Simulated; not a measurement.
# The cost of calculations on C4H9FN2Si

C4H9FN2Si (SMILES CC#CCN[SiH](N)F) has 17 atoms, and is taken here as neutral and with spin multiplicity 1. A run at the CCSD(T)/def2-SVP level (161 basis functions) finished in 44 s, on 4 threads of an Arm Neoverse V2.

Neighbour distances include: Si–F 1.63 Å, Si–N 1.70 to 1.72 Å, C–N 1.45 Å, C–C 1.21 to 1.47 Å. Single points, run with an electronic-structure code. Each run used 4 threads of an Arm Neoverse V2.

| Method | Basis | Energy (hartree) | Correlation energy (hartree) | HOMO–LUMO gap (eV) | Dipole (D) | Wall time | Notes |
| --- | --- | --- | --- | --- | --- | --- | --- |
| PBE0 | def2-SVPD (239 functions) | −655.86921 | – | 7.59 | 2.13 | 6.3 s | also forces |
| MP2 | def2-TZVPP (385 functions) | −655.65901 | −1.43387 | – | – | 8.7 s | 12 frozen orbitals |
| CCSD(T) | def2-SVP (161 functions) | −654.92609 | −1.24463 | – | – | 44 s | 12 frozen orbitals |

No ratio to PBE0/def2-SVPD is drawn for MP2/def2-TZVPP or CCSD(T)/def2-SVP, since the runs differ in settings.

Another geometry was used too. Neighbour distances include: Si–F 1.62 Å, Si–N 1.71 Å, C–N 1.45 Å, C–C 1.20 to 1.45 Å. Single point, computed with an electronic-structure code. Settings: def2-SVP (161 functions); no search from other starts. r²SCAN-D4 took 1.8 s on 4 threads of an Arm Neoverse V2. Result: energy −656.14117 hartree.

The CCSD(T)/def2-SVP run was launched with `dft run input.yaml --threads 4 --pin off --max-ram 7830MiB --events-out events.jsonl --progress --plain --runs-dir runs`.

Each time is the wall time of a single run on a host shared with other jobs, which makes it rough. The times of the program are those of a development build of December 2026. Unless noted, its times include a search for a lower state from other starts. The results hold for the settings shown, and need not be converged.
